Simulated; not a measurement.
# The cost of calculations on CH10OSi2

CH10OSi2 has 14 atoms, and is taken here as neutral and with spin multiplicity 1. A run at the CCSD(T)/def2-TZVPP level (286 basis functions) took 29 s, on 8 threads of an Intel Xeon 6975P-C (Granite Rapids). Every run below took under a minute.

Neighbour distances include: Si–Si 2.35 Å, Si–O 1.65 Å, Si–H 1.48 to 1.49 Å, O–H 0.96 Å. No bond of normal length joins Si2H6O and CH4, which come within 2.24 Å. The geometry need not be a minimum. Single points, computed with an electronic-structure code. Each one ran with 8 threads of an Intel Xeon 6975P-C (Granite Rapids).

| Method | Basis | Energy (hartree) | Correlation energy (hartree) | HOMO–LUMO gap (eV) | Wall time | Notes |
| --- | --- | --- | --- | --- | --- | --- |
| BLYP-D4 | def2-TZVPP (286 functions) | −698.38989 | – | – | 0.85 s |  |
| PBE-D4 | def2-TZVPP (286 functions) | −697.98070 | – | – | 0.85 s |  |
| B97M-V | def2-TZVPP (286 functions) | −698.26208 | – | – | 2.7 s |  |
| r²SCAN-D4 | def2-TZVPP (286 functions) | −698.31168 | – | – | 1.2 s |  |
| HF | STO-3G (38 functions) | −688.26930 | – | – | 0.10 s |  |
| B3LYP-D4 | def2-TZVPP (286 functions) | −698.50357 | – | – | 1.1 s |  |
| PBE0-D4 | def2-TZVPP (286 functions) | −698.05361 | – | 7.42 | 1.1 s |  |
| ωB97M-V | def2-TZVPP (286 functions) | −698.31125 | – | – | 2.6 s |  |
| PBE-QIDH | def2-TZVPP (286 functions) | −697.86383 | – | – | 1.9 s | 12 frozen orbitals |
| MP2 | def2-QZVPP (554 functions) | −697.30204 | −0.75034 | – | 8.5 s | 12 frozen orbitals |
| RPA@PBE | def2-TZVPP (286 functions) | −697.72308 | −1.25250 | – | 2.1 s | 12 frozen orbitals |
| CCSD(T) | def2-TZVPP (286 functions) | −697.31624 | −0.78897 | – | 29 s | 12 frozen orbitals |

At the same numerical settings on the same kind of machine, PBE-QIDH/def2-TZVPP took about 0.72 times as long as B97M-V/def2-TZVPP, RPA@PBE/def2-TZVPP about 0.77 times and CCSD(T)/def2-TZVPP about 11 times. A ratio under one can come from fewer iterations or a quieter host. No ratio to B97M-V/def2-TZVPP is drawn for MP2/def2-QZVPP, since the runs differ in settings.

The CCSD(T)/def2-TZVPP run was launched with `dft run in.yaml --threads 8 --pin off --events-out ev --progress --plain --max-ram 19148MiB`.

Times are wall-clock times, each measured once on a host shared with other jobs, which makes it rough. The times of the program are those of a development build of December 2026. Unless noted, its times include a search for a lower state from other starts. Results belong to these settings; their convergence is not shown here.
